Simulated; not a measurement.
# Timings for InGaNH2: HF and r²SCAN

InGaNH2 has 5 atoms, and is taken here with a charge of −1 and with spin multiplicity 1. A run at the r²SCAN-D4/def2-SVPD level (106 basis functions) needed 1.0 s, on 1 thread of an AMD EPYC 9R45 (Zen 5). Every run below took under ten seconds.

Neighbour distances: In–N 2.21 Å, Ga–N 1.85 Å, N–H 1.03 Å. No bond of normal length joins InGaNH and H, which come within 2.52 Å. Single points, run with an electronic-structure code. Each one ran with 1 thread of an AMD EPYC 9R45 (Zen 5).
- r²SCAN-D4 (def2-SVPD, 106 functions; no search from other starts; core potential): 1.0 s; energy −2170.72319 hartree, HOMO–LUMO gap 2.85 eV
- HF (STO-3G, 52 functions): 1.6 s; energy −7638.37938 hartree

No cost ratio is given, since the runs differ in settings.

The r²SCAN-D4/def2-SVPD run was launched with `dft run input.yaml --threads 1 --pin off --max-ram 2610MiB --events-out events.jsonl --progress --plain --runs-dir runs`.

Times are wall-clock times, each measured once on a shared host, where other jobs can slow it. The times of the program are those of a development build of December 2026. Unless noted, its times include a search for a lower state from other starts. Results belong to these settings; their convergence is not shown here.
